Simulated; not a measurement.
# AlGeH5O2 at 2 levels of theory: results, times and hardware

AlGeH5O2 (SMILES [OH][AlH][O][GeH3]) has 9 atoms, and is taken here as neutral and with spin multiplicity 3, which need not be its ground state. A run at the PBE0/def2-TZVPD level (222 basis functions) finished in 83 s, on 2 threads of an Intel Xeon at 2.7 GHz. Every run below took under five minutes.

Neighbour distances include: Ge–O 1.79 Å, Al–O 1.70 to 1.71 Å, Ge–H 1.53 to 1.54 Å, Al–H 1.57 Å. Single point, computed with an electronic-structure code. Settings: def2-TZVPD (222 functions); unrestricted. PBE0 took 83 s on 2 threads of an Intel Xeon at 2.7 GHz. Result: energy −2472.31177 hartree.

Another geometry was used too. Neighbour distances include: Ge–O 1.74 Å, Al–O 1.64 to 1.67 Å, Ge–H 1.50 Å, Al–H 1.50 Å. Single point, run with an electronic-structure code. Settings: def2-SVP (103 functions); unrestricted; no search from other starts. r²SCAN-D4 took 5.4 s on 2 threads of an Intel Xeon at 2.7 GHz. Result: energy −2472.19308 hartree.

The PBE0/def2-TZVPD run was launched with `dft run input.yaml --threads 2 --pin off --max-ram 4350MiB --events-out events.jsonl --progress --plain --runs-dir runs`.

Each time is the wall time of a single run on a shared host, where other jobs can slow it. The program was a development build of December 2026, and later builds may differ in speed. Unless noted, its times include a search for a lower state from other starts. Results belong to these settings; their convergence is not shown here.
